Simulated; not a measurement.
# What r²SCAN and B2PLYP cost for C8H6BF3Se

C8H6BF3Se (SMILES FB(F)c1cc2c(cc1F)[Se]CC2) has 19 atoms, and is taken here as neutral and with spin multiplicity 1. A run at the B2PLYP/def2-TZVP level (456 basis functions) needed 9.0 s, on 8 threads of an Intel Xeon 6975P-C (Granite Rapids).

Neighbour distances include: C–Se 1.89 to 1.97 Å, C–F 1.33 Å, B–F 1.32 to 1.33 Å, C–C 1.39 to 1.52 Å. Single points, run with an electronic-structure code. Settings: def2-TZVP (456 functions).

| Method | Energy (hartree) | Wall time | Hardware | Notes |
| --- | --- | --- | --- | --- |
| PBE0-D4 | −3033.84708 | 12 s | 8 threads, Intel Xeon Platinum 8259CL (Cascade Lake) |  |
| B2PLYP | −3033.96097 | 9.0 s | 8 threads, Intel Xeon 6975P-C (Granite Rapids) | 21 frozen orbitals; no search from other starts |

No ratio is drawn from the two times, since the runs differ in hardware and settings.

Another geometry was used too. Neighbour distances include: C–Se 1.89 to 1.98 Å, C–F 1.34 Å, B–F 1.31 to 1.32 Å, C–C 1.38 to 1.52 Å. Single point, computed with an electronic-structure code. Settings: def2-SVP (230 functions); no search from other starts. r²SCAN-D4 took 3.6 s on 8 threads of an Intel Xeon Platinum 8259CL (Cascade Lake). Result: energy −3033.45835 hartree, HOMO–LUMO gap 3.41 eV.

The B2PLYP/def2-TZVP run was launched with `dft run input.yaml --threads 8 --pin off --max-ram 27840MiB --events-out events.jsonl --progress --plain --runs-dir runs`.

Times are wall-clock times, each measured once on a shared host, where other jobs can slow it. The times of the program are those of a development build of December 2026. Unless noted, its times include a search for a lower state from other starts. Results belong to these settings; their convergence is not shown here.
